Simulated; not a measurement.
# What PBE and HSE06 cost for PdS

The system is a crystal of composition PdS. A run at the HSE06 level (2 atoms, 5×5×5 k mesh) finished in 2.6 min, on 2 threads of an Arm Neoverse V1.

Cell: 2 atoms, space group F-43m, edges of 4.187 Å, angles of 60°, 25.96 Å³ per atom. Single points with forces and stress, computed with an electronic-structure code. Settings: a 5×5×5 k mesh; no spin polarisation. Hardware for each run: 2 threads of an Arm Neoverse V1.
- PBE (plane waves to 420 eV with PAW; also bands on a path): 2.9 s; no gap, pressure −12.4 GPa
- r²SCAN (plane waves to 500 eV with PAW; also bands on a path): 6.3 s; no gap, pressure −14.1 GPa
- HSE06 (plane waves to 420 eV with PAW; also bands on a path): 2.6 min; no gap, pressure −14.4 GPa
- PBE0 (plane waves to 420 eV with PAW; also fields on a grid): 21 s; no gap, pressure −14.9 GPa
- r²SCAN0 (plane waves to 500 eV with PAW; also fields on a grid): 25 s; no gap, pressure −15.9 GPa

No ratio to PBE is drawn for the higher levels, since the runs differ in settings.

The HSE06 run was launched with `dft run input.yaml --threads 2 --pin off --max-ram 5632MiB --backend cpu --events-out ev --progress --plain --runs-dir out`.

Times are wall-clock times, each measured once on a host shared with other jobs, which makes it rough. The times of the program are those of a development build of December 2026. Results belong to these settings; their convergence is not shown here.
